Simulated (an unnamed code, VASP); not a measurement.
# The cost of calculations on WSe2

The system is a crystal of composition WSe2. A run at the HSE06 level (3 atoms, 6×6×2 k mesh) took 21 min in VASP, with 1 MPI rank on an AMD EPYC 9R45 (Zen 5).

Cell: 3 atoms, space group P-3m1, edges of 3.315, 3.315 and 6.519 Å, angles of 90°, 90° and 120°, 20.69 Å³ per atom. Single points with forces and stress, run with VASP 6.6.1. Settings: plane waves to 520 eV with PAW (Se, W_sv); no spin polarisation.
- PBE (6×6×4 mesh; also fields on a grid): 59 s with 1 MPI rank on an AMD EPYC 7R13 (Zen 3); no gap, pressure 3.5 GPa, largest force 0.368 eV/Å
- r²SCAN+rVV10 (12×12×4 mesh): 3.0 min with 1 MPI rank on an AMD EPYC 9R45 (Zen 5); no gap, pressure 0.6 GPa, largest force 0.057 eV/Å
- HSE06 (6×6×2 mesh): 21 min with 1 MPI rank on an AMD EPYC 9R45 (Zen 5); no gap, pressure −1.0 GPa, largest force 0.309 eV/Å

No ratio to PBE is drawn for r²SCAN+rVV10 or HSE06, since the runs differ in hardware and settings. The times of r²SCAN+rVV10 and HSE06 include a first step with PBE, which took 29 s and 7.3 s.

Starting cell: 3 atoms, space group P-3m1, edges of 3.474, 3.474 and 6.466 Å, angles of 90°, 90° and 120°, 22.53 Å³ per atom. Relaxation of cell and atoms, computed with the unnamed code. Settings: plane waves to 500 eV with PAW; a 6×6×4 k mesh; no spin polarisation; r²SCAN. Result: relaxed volume 21.85 Å³/atom, no gap.

Each step of the HSE06 run was launched with `mpirun -np 1 vasp_std > vasp.out`.

Each time is the wall time of a single run on a host shared with other jobs, which makes it rough. The 6×6×2 mesh is coarse, and a denser one would cost more. Results belong to these settings; their convergence is not shown here.
